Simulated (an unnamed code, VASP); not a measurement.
# Zn6Al6N6O6 at 3 levels of theory: results, times and hardware

The system is an interface cell of composition Zn6Al6N6O6. A run at the HSE06 level (24 atoms, 6×4×2 k mesh) needed 93 s in the unnamed code, on 8 threads of an AMD EPYC 9R14 (Zen 4).

Cell: 24 atoms, edges of 3.292, 5.271 and 16.442 Å, angles of 90°. Single points with fields on a grid, run with the unnamed code. Settings: no spin polarisation. Hardware for each run: 8 threads of an AMD EPYC 9R14 (Zen 4).

| Method | Basis | k mesh | Gap (eV) | Largest force (eV/Å) | Wall time | Notes |
| --- | --- | --- | --- | --- | --- | --- |
| r²SCAN | PAW (an earlier set), 500 eV | 8×6×2 | 1.85 | 0.108 | 24 s | also forces |
| HSE06 | PAW (an earlier set), 420 eV | 6×4×2 | 2.74 | – | 93 s |  |

No ratio is drawn from the two times, since the runs differ in settings.

The cell is the same as above. Single point with forces and stress, run with VASP 6.6.1. Settings: plane waves to 520 eV with PAW (Al, N, O, Zn); an 8×6×2 k mesh; no spin polarisation. PBE result: gap 1.49 eV, largest force 0.043 eV/Å.

The HSE06 run was launched with `dft run input.yaml --threads 8 --pin off --max-ram 22528MiB --backend cpu --events-out ev --progress --plain --runs-dir out`.

Each time is the wall time of a single run on a shared host, where other jobs can slow it. The times of the unnamed code are those of a development build of December 2026. Gaps lie between the cell's highest filled and lowest empty level on the k mesh. The results hold for the settings shown, and need not be converged.
